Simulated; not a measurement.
# C3H11BKN at 2 levels of theory: results, times and hardware

C3H11BKN has 17 atoms, and is taken here as neutral and with spin multiplicity 1. A run at the r²SCAN-D4/def2-SVP level (149 basis functions) finished in 3.6 s, on 2 threads of an Intel Xeon Platinum 8488C (Sapphire Rapids). Every run below took under ten seconds.

Neighbour distances include: K–N 2.50 Å, K–C 3.46 Å, K–B 2.52 Å, C–N 1.45 Å. Single points, run with an electronic-structure code. Hardware for each run: 2 threads of an Intel Xeon Platinum 8488C (Sapphire Rapids).

| Method | Basis | Energy (hartree) | Wall time | Notes |
| --- | --- | --- | --- | --- |
| r²SCAN-D4 | def2-SVP (149 functions) | −800.11081 | 3.6 s | no search from other starts |
| HF | STO-3G (49 functions) | −789.86071 | 0.46 s |  |

No cost ratio is given, since the runs differ in settings.

The r²SCAN-D4/def2-SVP run was launched with `dft run input.yaml --threads 2 --pin off --max-ram 4350MiB --events-out events.jsonl --progress --plain --runs-dir runs`.

Each time is the wall time of a single run on a shared host, where other jobs can slow it. The program was a development build of December 2026, and later builds may differ in speed. Unless noted, its times include a search for a lower state from other starts. The results hold for the settings shown, and need not be converged.
